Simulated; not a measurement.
# C2H5FS at 11 levels of theory: results, times and hardware

C2H5FS (SMILES CSCF) has 9 atoms, and is taken here as neutral and with spin multiplicity 1. A run at the CCSD(T)/def2-TZVPP level (205 basis functions) needed 1.8 min, on 2 threads of an Arm Neoverse V1. Every run below took under five minutes.

Neighbour distances: C–S 1.78 to 1.80 Å, C–F 1.38 Å, C–H 1.09 Å. Single points, computed with an electronic-structure code. Hardware for each run: 2 threads of an Arm Neoverse V1.

| Method | Basis | Energy (hartree) | Correlation energy (hartree) | HOMO–LUMO gap (eV) | Dipole (D) | Wall time | Notes |
| --- | --- | --- | --- | --- | --- | --- | --- |
| LDA | def2-TZVPP (205 functions) | −574.57763 | – | 5.44 | – | 1.6 s |  |
| BLYP-D4 | def2-TZVPP (205 functions) | −577.29293 | – | 5.43 | – | 2.6 s |  |
| B97M-V | def2-TZVPP (205 functions) | −577.19730 | – | 6.10 | – | 13 s |  |
| r²SCAN-D4 | def2-TZVPP (205 functions) | −577.21799 | – | 6.10 | 1.71 | 6.5 s | also forces |
| HSE06-D4 | def2-TZVPP (205 functions) | −576.99197 | – | 6.94 | – | 3.8 s |  |
| PBE0-D4 | def2-TZVPP (205 functions) | −577.00861 | – | 7.73 | – | 3.5 s |  |
| ωB97X-V | def2-TZVPP (205 functions) | −577.21903 | – | 12.24 | – | 9.0 s |  |
| PBE-QIDH | def2-TZVPP (205 functions) | −576.89463 | – | – | – | 6.5 s | 8 frozen orbitals |
| MP2 | def2-QZVPP (391 functions) | −576.54982 | −0.83848 | – | – | 25 s | 8 frozen orbitals |
| RPA@PBE | def2-TZVPP (205 functions) | −576.90702 | −1.26335 | – | – | 6.0 s | 8 frozen orbitals |
| CCSD(T) | def2-TZVPP (205 functions) | −576.53666 | −0.84498 | – | – | 1.8 min | 8 frozen orbitals |

On like hardware and at like settings, PBE-QIDH/def2-TZVPP took about 4.2 times as long as LDA/def2-TZVPP, RPA@PBE/def2-TZVPP about 3.9 times and CCSD(T)/def2-TZVPP about 71 times. No ratio to LDA/def2-TZVPP is drawn for r²SCAN-D4/def2-TZVPP or MP2/def2-QZVPP, since the runs differ in settings.

The CCSD(T)/def2-TZVPP run was launched with `dft run in.yaml --threads 2 --pin off --events-out ev --progress --plain --max-ram 4352MiB`.

Each time is the wall time of a single run on a shared host, where other jobs can slow it. The times of the program are those of a development build of December 2026. Unless noted, its times include a search for a lower state from other starts. Results belong to these settings; their convergence is not shown here.
